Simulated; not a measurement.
# How long does r²SCAN take for ZnB2NH3?

ZnB2NH3 has 7 atoms, and is taken here as neutral and with spin multiplicity 1. A run at the r²SCAN-D4/def2-SVP level (88 basis functions) took 2.1 s, on 2 threads of an Intel Xeon at 2.5 GHz (Skylake/Cascade Lake).

Neighbour distances include: Zn–N 1.80 Å, B–N 1.26 Å, B–B 1.62 Å, Zn–H 1.48 Å. Single points, run with an electronic-structure code. Each one ran with 2 threads of an Intel Xeon at 2.5 GHz (Skylake/Cascade Lake).

| Method | Basis | Energy (hartree) | HOMO–LUMO gap (eV) | Wall time | Notes |
| --- | --- | --- | --- | --- | --- |
| r²SCAN-D4 | def2-SVP (88 functions) | −1885.20903 | 3.56 | 2.1 s | no search from other starts |
| HF | STO-3G (36 functions) | −1861.44397 | – | 1.4 s |  |

No ratio is drawn from the two times, since the runs differ in settings.

The r²SCAN-D4/def2-SVP run was launched with `dft run input.yaml --threads 2 --pin off --max-ram 4350MiB --events-out events.jsonl --progress --plain --runs-dir runs`.

Each time is the wall time of a single run on a shared host, where other jobs can slow it. The times of the program are those of a development build of December 2026. Unless noted, its times include a search for a lower state from other starts. The results hold for the settings shown, and need not be converged.
